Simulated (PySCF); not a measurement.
Timings for C5H12Si: revPBE, PBE0 and more

C5H12Si (SMILES CC(C)=CC[SiH3]) has 18 atoms, and is taken here as neutral and with spin multiplicity 1. An NMR calculation at the PBE0/pcSseg-1 level (169 basis functions) took 21 s in PySCF, on 1 thread of an Arm Neoverse V1. Every run below took under a minute.

Neighbour distances: Si–C 1.91 Å, C–C 1.33 to 1.50 Å, Si–H 1.46 to 1.47 Å, C–H 1.08 to 1.09 Å. NMR calculations with field gradients, computed with PySCF 2.14.0 (with in-house routines). Settings: density fitting. Each run used 1 thread of an Arm Neoverse V1.

Method   Basis                     Mean C shielding (ppm)  Mean H shielding (ppm)  HOMO–LUMO gap (eV)  Wall time  Notes
revPBE   def2-SVP (148 functions)  131.5                   29.29                   5.08                11 s       continuum solvent, acetone
PBE0     pcSseg-1 (169 functions)  121.3                   29.13                   7.08                21 s
ωB97X-D  pcSseg-1 (169 functions)  121.4                   29.28                   10.67               27 s

No ratio to revPBE/def2-SVP is drawn for PBE0/pcSseg-1 or ωB97X-D/pcSseg-1, since the runs differ in settings.

Times are wall-clock times, each measured once on a host shared with other jobs, which makes it rough. The results hold for the settings shown, and need not be converged.
